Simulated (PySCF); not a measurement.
What PBE and B3LYP cost for CH6N2Si2

CH6N2Si2 (SMILES N#C[SiH2][SiH2]N) has 11 atoms, and is taken here as neutral and with spin multiplicity 1. An NMR calculation at the B3LYP/pcSseg-2 level (278 basis functions) needed 44 s in PySCF, on 1 thread of an Arm Neoverse V1. Every run below took under a minute.

Neighbour distances include: Si–Si 2.35 Å, Si–N 1.73 Å, Si–C 1.86 Å, C–N 1.16 Å. NMR calculations, computed with PySCF 2.14.0 (with in-house routines). Settings: pcSseg-2 (278 functions); density fitting. Each run used 1 thread of an Arm Neoverse V1.

Method  Mean C shielding (ppm)  Mean H shielding (ppm)  HOMO–LUMO gap (eV)  Wall time
KT3     68.5                    28.16                   4.67                46 s
PBE     56.9                    27.86                   4.58                45 s
B3LYP   53.1                    28.19                   6.41                44 s
B97-2   58.4                    28.18                   6.55                36 s
PBE0    56.2                    28.01                   6.81                37 s

With matching settings and hardware, PBE0 took about 0.83 times as long as PBE. A ratio under one can come from fewer iterations or a quieter host.

Times are wall-clock times, each measured once on a shared host, where other jobs can slow it. The results hold for the settings shown, and need not be converged.
